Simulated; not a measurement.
Timings for Ir5: PBE, MP2 and more

Ir5 has 5 atoms, and is taken here with a charge of −1 and with spin multiplicity 1. A run at the MP2/def2-TZVPD level (215 basis functions) needed 72 s, on 4 threads of an Arm Neoverse V1, building on an earlier run.

Neighbour distances: Ir–Ir 2.38 to 3.37 Å. Single points, computed with an electronic-structure code. Settings: def2-TZVPD (215 functions); no search from other starts; core potential; started from an earlier run. Each one ran with 4 threads of an Arm Neoverse V1.

Method     Energy (hartree)  Correlation energy (hartree)  HOMO–LUMO gap (eV)  Wall time  Notes
PBE-D4     −522.12148        –                             –                   9.0 s      also forces
r²SCAN-D4  −522.05647        –                             0.17                12 s
HF         −517.00229        –                             5.69                26 s
HSE06-D4   −521.70551        –                             0.87                10 s
PBE0-D4    −521.70104        –                             1.61                16 s
PBE-QIDH   −520.89329        –                             –                   26 s       no frozen orbitals
MP2        −519.69468        −2.69239                      –                   72 s       no frozen orbitals

No ratio to PBE-D4 is drawn for the higher levels, since the runs differ in settings.

The MP2 run was launched with:
    dft run in.yaml --threads 4 --pin off --events-out ev --progress --plain --max-ram 4787MiB

Each time is the wall time of a single run on a host shared with other jobs, which makes it rough. The times of the program are those of a development build of December 2026. Results belong to these settings; their convergence is not shown here.
